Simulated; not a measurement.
# Timings for MgH3: PBE, full CI and more

MgH3 has 4 atoms, and is taken here with a charge of −1 and with spin multiplicity 1. A run at the full CI/6-31++G** level (41 basis functions) finished in 69 s, on 1 thread of an Arm Neoverse V1. Every run below took under five minutes.

No bond of normal length joins Mg, H, H and H, which come within 2.70 Å. The geometry need not be a minimum. Single points, computed with an electronic-structure code. Hardware for each run: 1 thread of an Arm Neoverse V1.

| Method | Basis | Energy (hartree) | Correlation energy (hartree) | Wall time | Notes |
| --- | --- | --- | --- | --- | --- |
| PBE | 6-31++G** (41 functions) | −201.59562 | – | 1.0 s | unrestricted |
| r²SCAN | 6-31++G** (41 functions) | −201.69203 | – | 4.3 s | unrestricted |
| HF | 6-31++G** (41 functions) | −201.16797 | – | 0.58 s | unrestricted |
| B3LYP | 6-31++G** (41 functions) | −201.75640 | – | 1.4 s | unrestricted |
| PBE0 | 6-31++G** (41 functions) | −201.60711 | – | 0.54 s |  |
| ωB97M-V | 6-31++G** (41 functions) | −201.68810 | – | 5.0 s | unrestricted |
| B2PLYP | 6-31++G** (41 functions) | −201.58780 | – | 3.3 s | 5 frozen orbitals; unrestricted |
| MP2 | def2-SVPD (45 functions) | −201.18338 | −0.08064 | 0.24 s | 5 frozen orbitals; also forces |
| RPA@PBE | 6-31++G** (41 functions) | −201.32846 | −0.18345 | 2.2 s | 5 frozen orbitals; unrestricted |
| MRCISD+Q(2,2) | 6-31++G** (41 functions) | −201.26609 | – | 0.63 s | frozen core |
| SC-NEVPT2(2,2) | 6-31++G** (41 functions) | −201.23805 | – | 0.48 s | frozen core |
| CCSD(T) | 6-31++G** (41 functions) | −201.26361 | −0.09753 | 0.36 s | 5 frozen orbitals |
| BCCD(T) | 6-31++G** (41 functions) | −201.26359 | −0.09751 | 0.45 s | 5 frozen orbitals |
| CCSDT(Q) | 6-31++G** (41 functions) | −201.26477 | −0.09869 | 2.1 s | 5 frozen orbitals |
| full CI | 6-31++G** (41 functions) | −201.26476 | – | 69 s | 5 frozen orbitals |

At the same numerical settings on the same kind of machine, full CI/6-31++G** took about 32 times as long as CCSDT(Q)/6-31++G**. ⟨S²⟩ of the unrestricted determinant reaches 0.40, against 0.00 for a pure spin state. CCSDT(Q)/6-31++G** lies 1.16 millihartree below CCSD(T)/6-31++G**.

The full CI/6-31++G** run was launched with `dft run in.yaml --threads 1 --pin off --events-out ev --progress --plain --max-ram 2393MiB`.

Each time is the wall time of a single run on a shared host, where other jobs can slow it. The times of the program are those of a development build of December 2026. Unless noted, its times include a search for a lower state from other starts. Results belong to these settings; their convergence is not shown here.
